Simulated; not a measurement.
# B3P2: results and run times by method

B3P2 has 5 atoms, and is taken here as neutral and with spin multiplicity 2. A run at the CCSD(T)/def2-TZVPP level (177 basis functions) needed 72 s, on 4 threads of an Arm Neoverse V1, building on an earlier run.

Neighbour distances: B–P 1.78 to 1.90 Å, B–B 1.63 to 1.74 Å. Single points, computed with an electronic-structure code. Settings: unrestricted; no search from other starts; started from an earlier run. Hardware for each run: 4 threads of an Arm Neoverse V1.

| Method | Basis | Energy (hartree) | Correlation energy (hartree) | Dipole (D) | Wall time | Notes |
| --- | --- | --- | --- | --- | --- | --- |
| BLYP-D4 | def2-TZVP (167 functions) | −757.19016 | – | – | 2.8 s |  |
| PBE-D4 | def2-TZVP (167 functions) | −756.79256 | – | – | 2.5 s |  |
| r²SCAN-D4 | def2-TZVP (167 functions) | −757.11515 | – | – | 6.0 s |  |
| PBE0-D4 | def2-TZVP (167 functions) | −756.85048 | – | 0.44 | 4.4 s | also forces |
| PBE-QIDH | def2-TZVP (167 functions) | −756.64423 | – | – | 7.0 s | 13 frozen orbitals |
| MP2 | def2-TZVP (167 functions) | −755.99006 | −0.53459 | – | 2.8 s | 13 frozen orbitals |
| RPA@PBE | def2-TZVP (167 functions) | −756.32375 | −0.92290 | – | 3.4 s | 13 frozen orbitals |
| CCSD(T) | def2-TZVPP (177 functions) | −756.07381 | −0.61828 | – | 72 s | 13 frozen orbitals |

No ratio to PBE-D4/def2-TZVP is drawn for the higher levels, because of different settings or a start from an earlier run. ⟨S²⟩ of the unrestricted determinant reaches 1.13, against 0.75 for a pure spin state. The T1 diagnostic reaches 0.051, so coupled cluster is less dependable here than usual.

The CCSD(T)/def2-TZVPP run was launched with `dft run in.yaml --threads 4 --pin off --events-out ev --progress --plain --max-ram 4787MiB`.

Each time is the wall time of a single run on a shared host, where other jobs can slow it. The times of the program are those of a development build of December 2026. Results belong to these settings; their convergence is not shown here.
